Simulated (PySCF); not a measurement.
# C4H6O3 at 2 levels of theory: results, times and hardware

C4H6O3 (SMILES COC=CC(=O)O) has 13 atoms, and is taken here as neutral and with spin multiplicity 1. An NMR calculation at the WP04/pcSseg-1 level (149 basis functions) took 10 s in PySCF, on 1 thread of an AMD EPYC 9R45 (Zen 5). Every run below took under a minute.

Neighbour distances: C–O 1.21 to 1.41 Å, C–C 1.34 to 1.46 Å, O–H 0.97 Å, C–H 1.08 to 1.09 Å. NMR calculations, computed with PySCF 2.14.0 (with in-house routines). Settings: density fitting. Each run used 1 thread of an AMD EPYC 9R45 (Zen 5).

| Method | Basis | Mean C shielding (ppm) | Mean H shielding (ppm) | HOMO–LUMO gap (eV) | Wall time | Notes |
| --- | --- | --- | --- | --- | --- | --- |
| PW91 | def2-SVP (128 functions) | 75.0 | 26.98 | 4.15 | 12 s |  |
| WP04 | pcSseg-1 (149 functions) | 46.7 | 26.92 | 5.16 | 10 s | continuum solvent, cyclohexane |

No cost ratio is given, since the runs differ in settings.

Times are wall-clock times, each measured once on a host shared with other jobs, which makes it rough. Results belong to these settings; their convergence is not shown here.
